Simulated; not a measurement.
# How long does RPA@PBE take for Sn4Cl4?

Sn4Cl4 has 8 atoms, and is taken here as neutral and with spin multiplicity 1. A run at the RPA@PBE/def2-SVP level (176 basis functions) needed 15 s, on 4 threads of an Intel Xeon at 2.5 GHz, building on an earlier run. Every run below took under a minute.

Neighbour distances: Sn–Sn 2.79 to 3.01 Å, Sn–Cl 2.41 to 2.69 Å. Single points, run with an electronic-structure code. Settings: no search from other starts; core potential; started from an earlier run. Each run used 4 threads of an Intel Xeon at 2.5 GHz.
- PBE-D4 (def2-SVP, 176 functions): 4.8 s; energy −2697.00078 hartree, HOMO–LUMO gap 1.58 eV
- r²SCAN-D4 (def2-TZVP, 348 functions): 28 s; energy −2698.59456 hartree, HOMO–LUMO gap 1.79 eV
- PBE0-D4 (def2-SVP, 176 functions): 13 s; energy −2697.16705 hartree, HOMO–LUMO gap 2.88 eV
- B2PLYP (def2-TZVP, 348 functions; 36 frozen orbitals): 59 s; energy −2697.02762 hartree
- MP2 (def2-SVP, 176 functions; 36 frozen orbitals): 15 s; energy −2691.98519 hartree, correlation energy −0.89985 hartree
- RPA@PBE (def2-SVP, 176 functions; 36 frozen orbitals): 15 s; energy −2692.46485 hartree, correlation energy −1.48403 hartree

No ratio to PBE-D4/def2-SVP is drawn for the higher levels, because of different settings or a start from an earlier run.

The RPA@PBE/def2-SVP run was launched with `dft run in.yaml --threads 4 --pin off --events-out ev --progress --plain --max-ram 4787MiB`.

Each time is the wall time of a single run on a host shared with other jobs, which makes it rough. The times of the program are those of a development build of December 2026. Results belong to these settings; their convergence is not shown here.
